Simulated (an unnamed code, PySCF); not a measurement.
# CH7BClNSi: results and run times by method

CH7BClNSi (SMILES NBC[SiH2]Cl) has 12 atoms, and is taken here as neutral and with spin multiplicity 1. A run at the CCSD(T)/def2-TZVPP level (275 basis functions) finished in 2.9 min in the unnamed code, on 4 threads of an Arm Neoverse V1. Every run below took under five minutes.

Neighbour distances include: Si–Cl 2.07 Å, Si–C 1.86 Å, B–N 1.39 Å, B–C 1.57 Å. Single points, run with the unnamed code. Each run used 4 threads of an Arm Neoverse V1.

| Method | Basis | Energy (hartree) | Correlation energy (hartree) | HOMO–LUMO gap (eV) | Dipole (D) | Wall time | Notes |
| --- | --- | --- | --- | --- | --- | --- | --- |
| PBE-D4 | def2-TZVPP (275 functions) | −871.29041 | – | 6.18 | 1.70 | 2.9 s | also forces |
| r²SCAN-D4 | def2-TZVPP (275 functions) | −871.66631 | – | 6.78 | 1.70 | 5.5 s | also forces |
| B3LYP-D4 | def2-TZVPP (275 functions) | −871.85810 | – | 7.98 | 1.66 | 6.0 s | also forces |
| PBE0-D4 | def2-TZVPP (275 functions) | −871.37798 | – | 8.43 | – | 3.5 s |  |
| ωB97X-V | def2-TZVPP (275 functions) | −871.64841 | – | 12.94 | – | 9.0 s |  |
| B2PLYP | def2-TZVPP (275 functions) | −871.43385 | – | – | – | 6.0 s | 13 frozen orbitals |
| MP2 | def2-QZVPP (521 functions) | −870.59072 | −0.86545 | – | – | 26 s | 13 frozen orbitals |
| CCSD(T) | def2-TZVPP (275 functions) | −870.59398 | −0.89637 | – | – | 2.9 min | 13 frozen orbitals |

At the same numerical settings on the same kind of machine, r²SCAN-D4/def2-TZVPP took about 1.9 times as long as PBE-D4/def2-TZVPP, and B3LYP-D4/def2-TZVPP about 2.1 times. No ratio to PBE-D4/def2-TZVPP is drawn for the other higher levels, since the runs differ in settings.

Another geometry was used too. Neighbour distances include: Si–Cl 2.08 Å, Si–C 1.86 Å, B–N 1.39 Å, B–C 1.58 Å. NMR calculations, computed with PySCF 2.14.0 (with in-house routines). Settings: pcSseg-2 (292 functions); density fitting. Each one ran with 1 thread of an Arm Neoverse V2.

| Method | Mean C shielding (ppm) | Mean H shielding (ppm) | HOMO–LUMO gap (eV) |
| --- | --- | --- | --- |
| PBE | 165.5 | 27.46 | 6.07 |
| B3LYP | 166.6 | 27.87 | 7.86 |

The CCSD(T)/def2-TZVPP run was launched with `dft run in.yaml --threads 4 --pin off --events-out ev --progress --plain --max-ram 10444MiB`.

Each time is the wall time of a single run on a host shared with other jobs, which makes it rough. The times of the unnamed code are those of a development build of December 2026. Unless noted, its times include a search for a lower state from other starts. The results hold for the settings shown, and need not be converged.
